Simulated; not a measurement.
# The cost of calculations on SiH2TeOClF

SiH2TeOClF (SMILES O[Si](F)(Cl)[TeH]) has 7 atoms, and is taken here as neutral and with spin multiplicity 1. A run at the CCSD(T)/def2-TZVPP level (224 basis functions) took 2.6 min, on 4 threads of an Intel Xeon Platinum 8175M (Skylake). Every run below took under five minutes.

Neighbour distances include: Si–Te 2.47 Å, Si–Cl 2.04 Å, Si–F 1.58 Å, Si–O 1.62 Å. Single points, run with an electronic-structure code. Settings: core potential. Each run used 4 threads of an Intel Xeon Platinum 8175M (Skylake).

| Method | Basis | Energy (hartree) | Correlation energy (hartree) | HOMO–LUMO gap (eV) | Dipole (D) | Wall time | Notes |
| --- | --- | --- | --- | --- | --- | --- | --- |
| LDA | def2-TZVPP (224 functions) | −1190.09345 | – | 4.02 | – | 2.2 s |  |
| revPBE-D4 | def2-TZVPP (224 functions) | −1194.14379 | – | 4.06 | – | 3.3 s |  |
| B97M-V | def2-TZVPP (224 functions) | −1194.02911 | – | 4.46 | – | 9.5 s |  |
| r²SCAN-D4 | def2-TZVPP (224 functions) | −1194.26900 | – | 4.50 | 2.17 | 7.0 s | also forces |
| HSE06-D4 | def2-TZVPP (224 functions) | −1193.83852 | – | 5.15 | – | 6.0 s |  |
| PBE0-D4 | def2-TZVPP (224 functions) | −1193.86189 | – | 5.91 | – | 5.5 s |  |
| ωB97X-V | def2-TZVPP (224 functions) | −1194.10059 | – | 10.17 | – | 9.5 s |  |
| B2PLYP | def2-TZVPP (224 functions) | −1193.76762 | – | – | – | 9.5 s | 16 frozen orbitals |
| MP2 | def2-QZVPP (396 functions) | −1192.73154 | −1.49024 | – | – | 22 s | 16 frozen orbitals |
| RPA@PBE | def2-TZVPP (224 functions) | −1192.96007 | −1.81825 | – | – | 6.5 s | 16 frozen orbitals |
| CCSD(T) | def2-TZVPP (224 functions) | −1192.50419 | −1.29548 | – | – | 2.6 min | 16 frozen orbitals |

With matching settings and hardware, B2PLYP/def2-TZVPP took about 4.3 times as long as LDA/def2-TZVPP, RPA@PBE/def2-TZVPP about 2.9 times and CCSD(T)/def2-TZVPP about 71 times. No ratio to LDA/def2-TZVPP is drawn for r²SCAN-D4/def2-TZVPP or MP2/def2-QZVPP, since the runs differ in settings.

Times are wall-clock times, each measured once on a shared host, where other jobs can slow it. The program was a development build of December 2026, and later builds may differ in speed. Unless noted, its times include a search for a lower state from other starts. The results hold for the settings shown, and need not be converged.
